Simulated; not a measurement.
The cost of calculations on Si40H17F7

The system is a slab of composition Si40H17F7. A run at the HSE06-D3(BJ) level (64 atoms, 1×1×1 k mesh) finished in 5.6 s, on one NVIDIA H100 GPU and 4 threads of an AMD EPYC 7R13 (Zen 3). Every run below took under ten seconds.

Cell: 64 atoms, edges of 10.862, 10.862 and 24.070 Å, angles of 90°. Single points, computed with an electronic-structure code. Settings: a 1×1×1 k mesh; no spin polarisation. Each run used one NVIDIA H100 GPU and 4 threads of an AMD EPYC 7R13 (Zen 3).

Method        Basis        Gap (eV)  Largest force (eV/Å)  Wall time  Notes
LDA           PAW, 420 eV  1.24      0.677                 1.8 s      also forces
PBE           PAW, 420 eV  1.37      0.284                 4.1 s      also forces
r²SCAN        PAW, 500 eV  1.63      0.554                 3.7 s      also forces
HSE06-D3(BJ)  PAW, 420 eV  2.12      –                     5.6 s

No ratio to PBE is drawn for r²SCAN or HSE06-D3(BJ), since the runs differ in settings. From PBE to HSE06-D3(BJ) the gap goes from 1.37 to 2.12 eV.

Each time is the wall time of a single run on a host shared with other jobs, which makes it rough. Other jobs may have used the GPU too. The times of the program are those of a development build of December 2026. Gaps lie between the cell's highest filled and lowest empty level on the k mesh. Results belong to these settings; their convergence is not shown here.
